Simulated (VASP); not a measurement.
# HfH3F: results and run times by method

The system is a crystal of composition HfH3F. A run at the r²SCAN level (5 atoms, 6×6×6 k mesh) took 3.0 min in VASP, with 1 MPI rank on an Intel Xeon Platinum 8481C (Sapphire Rapids).

Cell: 5 atoms, space group R3m, edges of 3.714 Å, angles of 96.2°, 10.05 Å³ per atom. Single points with forces, stress and fields on a grid, computed with VASP 6.6.1. Settings: a 6×6×6 k mesh; no spin polarisation.

| Method | Basis | Gap (eV) | Pressure (GPa) | Largest force (eV/Å) | Wall time | Hardware |
| --- | --- | --- | --- | --- | --- | --- |
| PBE | PAW (F, H, Hf_pv), 600 eV | 3.69 | −0.9 | 0.144 | 23 s | 1 MPI rank, Intel Xeon |
| r²SCAN | PAW (F, H, Hf_pv), 660 eV | 4.14 | −3.9 | 0.401 | 3.0 min | 1 MPI rank, Intel Xeon Platinum 8481C (Sapphire Rapids) |

No cost ratio is given, since the runs differ in hardware and settings. The time of r²SCAN includes a first step with PBE, which took 41 s.

Each step of the r²SCAN run was launched with `mpirun -np 1 vasp_std > vasp.out`.

Each time is the wall time of a single run on a shared host, where other jobs can slow it. Gaps are read on the k mesh, which can miss the band edges. Results belong to these settings; their convergence is not shown here.
